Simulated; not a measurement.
# How long does r²SCAN take for C5H14N?

C5H14N (SMILES CC[N+](C)(C)C) has 20 atoms, and is taken here with a charge of +1 and with spin multiplicity 1. A run at the r²SCAN-D4/def2-SVP level (154 basis functions) took 1.9 s, on 4 threads of an Arm Neoverse V2. Every run below took under ten seconds.

Neighbour distances: C–N 1.47 to 1.50 Å, C–C 1.52 Å, C–H 1.09 Å. Single points, run with an electronic-structure code. Each run used 4 threads of an Arm Neoverse V2.
- r²SCAN-D4 (def2-SVP, 154 functions; no search from other starts): 1.9 s; energy −253.12370 hartree
- HF (STO-3G, 44 functions): 0.16 s; energy −248.79361 hartree

No ratio is drawn from the two times, since the runs differ in settings.

The r²SCAN-D4/def2-SVP run was launched with `dft run input.yaml --threads 4 --pin off --max-ram 7830MiB --events-out events.jsonl --progress --plain --runs-dir runs`.

Times are wall-clock times, each measured once on a shared host, where other jobs can slow it. The times of the program are those of a development build of December 2026. Unless noted, its times include a search for a lower state from other starts. Results belong to these settings; their convergence is not shown here.
